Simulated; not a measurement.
How long does RPA@PBE take for C6H17NSi?

C6H17NSi has 25 atoms, and is taken here as neutral and with spin multiplicity 1. A run at the RPA@PBE/def2-TZVP level (356 basis functions) finished in 20 s, on 4 threads of an Arm Neoverse V2, building on an earlier run. Every run below took under a minute.

Neighbour distances include: Si–N 1.75 Å, Si–C 1.88 Å, C–N 1.47 Å, C–C 1.54 Å. Single points, run with an electronic-structure code. Settings: def2-TZVP (356 functions); no search from other starts; started from an earlier run. Hardware for each run: 4 threads of an Arm Neoverse V2.

Method     Energy (hartree)  Correlation energy (hartree)  HOMO–LUMO gap (eV)  Wall time  Notes
LDA        −579.39358        –                             5.09                3.6 s
revPBE-D4  −583.19264        –                             5.23                6.0 s
r²SCAN-D4  −583.08465        –                             6.02                12 s
HF         −580.65264        –                             13.16               7.0 s
PBE0-D4    −582.82132        –                             7.30                13 s
MP2        −582.01393        −1.36129                      –                   13 s       12 frozen orbitals
RPA@PBE    −582.86357        −2.29291                      –                   20 s       12 frozen orbitals

No ratio to LDA is drawn for the higher levels, because of a start from an earlier run.

The RPA@PBE run was launched with:
    dft run in.yaml --threads 4 --pin off --events-out ev --progress --plain --max-ram 4787MiB

Times are wall-clock times, each measured once on a host shared with other jobs, which makes it rough. The times of the program are those of a development build of December 2026. The results hold for the settings shown, and need not be converged.
